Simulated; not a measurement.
# The cost of calculations on Na16Br13Cl3

The system is a periodic cell of composition Na16Br13Cl3. A run at the HSE06 level (64 atoms, 1×1×1 k mesh) needed 14 s, on one NVIDIA GB200 GPU and 8 threads of an Arm Neoverse V2. Every run below took under a minute.

Cell: 64 atoms, space group P1, edges of 11.740 Å, angles of 90°, 25.28 Å³ per atom. Single point with forces, populations and analysis of states, computed with an electronic-structure code. Settings: plane waves to 420 eV with PAW; a 1×1×1 k mesh; no spin polarisation. HSE06 took 14 s on one NVIDIA GB200 GPU and 8 threads of an Arm Neoverse V2. Result: gap 5.52 eV, largest force 0.010 eV/Å.

Starting cell: 64 atoms, space group P1, edges of 11.730 Å, angles of 90°, 25.22 Å³ per atom. Relaxation of the atoms and part of the cell, run with an electronic-structure code. Further output: populations. Settings: plane waves to 420 eV with PAW; a 1×1×1 shifted k mesh; no spin polarisation; symmetry off. PBEsol took 3.6 s on one NVIDIA GB200 GPU and 8 threads of an Arm Neoverse V2. Result: relaxed volume 25.28 Å³/atom, gap 4.73 eV.

The HSE06 run was launched with `dft run in.yaml --threads 8 --pin off --max-ram 118750MiB --runs-dir r --events-out ev --progress --plain --backend cuda --devices 0, --max-vram 170GiB`.

Times are wall-clock times, each measured once on a host shared with other jobs, which makes it rough. Other jobs may have used the GPU too. The program was a development build of December 2026, and later builds may differ in speed. Gaps are read on the k mesh, which can miss the band edges. Results belong to these settings; their convergence is not shown here.
